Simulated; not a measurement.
# The cost of calculations on MoH4

MoH4 has 5 atoms, and is taken here with a charge of +1 and with spin multiplicity 8, which need not be its ground state. A run at the RPA@PBE/def2-SVP level (51 basis functions) finished in 6.5 s, on 1 thread of an Arm Neoverse V2.

Neighbour distances: Mo–H 1.80 Å. Single points, run with an electronic-structure code. Settings: def2-SVP (51 functions); core potential. Each one ran with 1 thread of an Arm Neoverse V2.

| Method | Energy (hartree) | Correlation energy (hartree) | Wall time | Notes |
| --- | --- | --- | --- | --- |
| PBE | −69.92782 | – | 5.5 s | unrestricted |
| revPBE | −69.97511 | – | 8.0 s | unrestricted |
| r²SCAN | −69.96020 | – | 12 s | unrestricted; also forces |
| HF | −69.29735 | – | 1.4 s | unrestricted |
| B3LYP | −69.94226 | – | 7.5 s | unrestricted |
| r²SCAN0 | −69.92013 | – | 9.0 s | unrestricted |
| ωB97M-V | −69.79185 | – | 11 s | unrestricted; also forces |
| B2PLYP | −69.71431 | – | 3.9 s | 4 frozen orbitals; unrestricted |
| MP2 | −69.38446 | −0.09132 | 1.9 s | 4 frozen orbitals; restricted open-shell; also forces |
| RPA@PBE | −69.52374 | −0.25142 | 6.5 s | 4 frozen orbitals; unrestricted |

No ratio to PBE is drawn for the higher levels, because of different settings or searches for a lower state.

The RPA@PBE run was launched with `dft run in.yaml --threads 1 --pin off --events-out ev --progress --plain --max-ram 2393MiB`.

Each time is the wall time of a single run on a shared host, where other jobs can slow it. The times of the program are those of a development build of December 2026. Unless noted, its times include a search for a lower state from other starts. The results hold for the settings shown, and need not be converged.
